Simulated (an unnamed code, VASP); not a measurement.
Ba8Zr8O23: results and run times by method

The system is a supercell of composition Ba8Zr8O23 with a charge of −1 per cell. A run at the HSE06 level (39 atoms, 1×1×1 shifted k mesh) took 14 s in the unnamed code, on one NVIDIA GB200 GPU and 8 threads of an Arm Neoverse V2.

Cell: 39 atoms, edges of 8.362 Å, angles of 90°, 14.99 Å³ per atom. Single point with forces, populations and analysis of states, run with the unnamed code. Settings: plane waves to 420 eV with PAW; a 1×1×1 shifted k mesh; spin-polarised; symmetry off. HSE06 took 14 s on one NVIDIA GB200 GPU and 8 threads of an Arm Neoverse V2. Result: gap 0.55 eV, largest force 0.205 eV/Å, net moment 1.00 μB.

At one k point in this cell, the results of HSE06 may be off.

The cell is the same as above. Single point with forces, stress and populations, run with VASP 6.6.1. Settings: plane waves to 520 eV with PAW (Ba_sv, O, Zr_sv); a 1×1×1 shifted k mesh; spin-polarised; symmetry off. PBEsol result: no gap, largest force 0.135 eV/Å.

A busy host probably lengthened the run of PBEsol.

The HSE06 run was launched with:
    dft run in.yaml --threads 8 --pin off --max-ram 118750MiB --runs-dir r --events-out ev --progress --plain --backend cuda --devices 0, --max-vram 170GiB

Times are wall-clock times, each measured once on a host shared with other jobs, which makes it rough. Other jobs may have used the GPU too. The times of the unnamed code are those of a development build of December 2026. With spin, its times can include a search for a lower state. Gaps lie between the cell's highest filled and lowest empty level on the k mesh. The 1×1×1 mesh is coarse, and a denser one would cost more. Results belong to these settings; their convergence is not shown here.
